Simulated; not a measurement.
What PBE and PBE0 cost for Ag3H4

Ag3H4 has 7 atoms, and is taken here with a charge of +1 and with spin multiplicity 1. A run at the PBE0-D4/def2-TZVP level (144 basis functions) took 3.4 s, on 4 threads of an Arm Neoverse N1, building on an earlier run.

Neighbour distances: Ag–Ag 2.69 to 2.86 Å, Ag–H 1.75 to 2.16 Å, H–H 0.77 Å. Single points, run with an electronic-structure code. Settings: def2-TZVP (144 functions); no search from other starts; core potential; started from an earlier run. Hardware for each run: 4 threads of an Arm Neoverse N1.

Method     Energy (hartree)  HOMO–LUMO gap (eV)  Wall time
PBE-D4     −443.15696        1.97                2.9 s
r²SCAN-D4  −443.27432        2.29                6.0 s
PBE0-D4    −443.10272        3.81                3.4 s

No ratio to PBE-D4 is drawn for r²SCAN-D4 or PBE0-D4, because of a start from an earlier run.

The PBE0-D4 run was launched with:
    dft run in.yaml --threads 4 --pin off --events-out ev --progress --plain --max-ram 3916MiB

Each time is the wall time of a single run on a host shared with other jobs, which makes it rough. The times of the program are those of a development build of December 2026. The results hold for the settings shown, and need not be converged.
